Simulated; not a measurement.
# The cost of calculations on Ge3F5

Ge3F5 has 8 atoms, and is taken here with a charge of −1 and with spin multiplicity 1. A run at the PBE0-D4/def2-TZVP level (299 basis functions) finished in 13 s, on 4 threads of an Arm Neoverse V1. Every run below took under a minute.

Neighbour distances: Ge–Ge 2.65 to 2.67 Å, Ge–F 1.74 to 1.99 Å. Single points, computed with an electronic-structure code. Settings: def2-TZVP (299 functions); no search from other starts. Hardware for each run: 4 threads of an Arm Neoverse V1.

| Method | Energy (hartree) | HOMO–LUMO gap (eV) | Wall time | Notes |
| --- | --- | --- | --- | --- |
| LDA | −6718.16801 | 1.81 | 3.0 s | started from an earlier run |
| PBE-D4 | −6729.37224 | 1.90 | 4.9 s | started from an earlier run |
| PBE0-D4 | −6729.50689 | 3.54 | 13 s |  |

No ratio to PBE-D4 is drawn for PBE0-D4, since the runs differ in settings. The highest filled level lies above zero in at least one run, where the extra charge is then held only by the finite basis.

The PBE0-D4 run was launched with `dft run in.yaml --threads 4 --pin off --events-out ev --progress --plain --max-ram 6963MiB`.

Times are wall-clock times, each measured once on a host shared with other jobs, which makes it rough. The times of the program are those of a development build of December 2026. Results belong to these settings; their convergence is not shown here.
